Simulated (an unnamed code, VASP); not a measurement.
# How long does HSE06 take for In6Ga3As9?

The system is an interface cell of composition In6Ga3As9. A run at the HSE06 level (18 atoms, 4×4×1 k mesh) took 13 s in the unnamed code, on one NVIDIA GB200 GPU and 8 threads of an Arm Neoverse V2.

Cell: 18 atoms, edges of 4.002, 4.002 and 31.885 Å, angles of 90°, 90° and 120°. Single point with forces, populations and analysis of states, computed with the unnamed code. Settings: plane waves to 420 eV with PAW; a 4×4×1 k mesh; no spin polarisation. HSE06 took 13 s on one NVIDIA GB200 GPU and 8 threads of an Arm Neoverse V2. Result: gap 0.35 eV, largest force 0.077 eV/Å.

The cell is the same as above. Single point with forces and stress, run with VASP 6.6.1. Settings: plane waves to 400 eV with PAW (As, Ga_d, In_d); a 6×6×1 k mesh; no spin polarisation. PBEsol result: no gap, largest force 0.014 eV/Å.

The HSE06 run was launched with `dft run in.yaml --threads 8 --pin off --max-ram 118750MiB --runs-dir r --events-out ev --progress --plain --backend cuda --devices 0, --max-vram 170GiB`.

Each time is the wall time of a single run on a host shared with other jobs, which makes it rough. Other jobs may have used the GPU too. The times of the unnamed code are those of a development build of December 2026. Gaps lie between the cell's highest filled and lowest empty level on the k mesh. The results hold for the settings shown, and need not be converged.
